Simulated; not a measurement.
# How long does r²SCAN take for C2H3F2Si?

C2H3F2Si (SMILES F[SiH]F.[CH][CH]) has 8 atoms, and is taken here as neutral and with spin multiplicity 2. A run at the r²SCAN-D4/def2-SVP level (89 basis functions) finished in 1.6 s, on 2 threads of an Intel Xeon Platinum 8488C (Sapphire Rapids). Every run below took under ten seconds.

Neighbour distances: Si–F 1.61 Å, C–C 1.19 Å, Si–H 1.44 Å, C–H 1.05 Å. No bond of normal length joins C2H2 and SiHF2, which come within 2.87 Å. Single points, run with an electronic-structure code. Settings: unrestricted. Each one ran with 2 threads of an Intel Xeon Platinum 8488C (Sapphire Rapids).

| Method | Basis | Energy (hartree) | Wall time | Notes |
| --- | --- | --- | --- | --- |
| r²SCAN-D4 | def2-SVP (89 functions) | −566.68663 | 1.6 s | no search from other starts |
| HF | STO-3G (32 functions) | −558.09150 | 0.40 s |  |

No cost ratio is given, since the runs differ in settings.

The r²SCAN-D4/def2-SVP run was launched with `dft run input.yaml --threads 2 --pin off --max-ram 4350MiB --events-out events.jsonl --progress --plain --runs-dir runs`.

Each time is the wall time of a single run on a shared host, where other jobs can slow it. The times of the program are those of a development build of December 2026. Unless noted, its times include a search for a lower state from other starts. The results hold for the settings shown, and need not be converged.
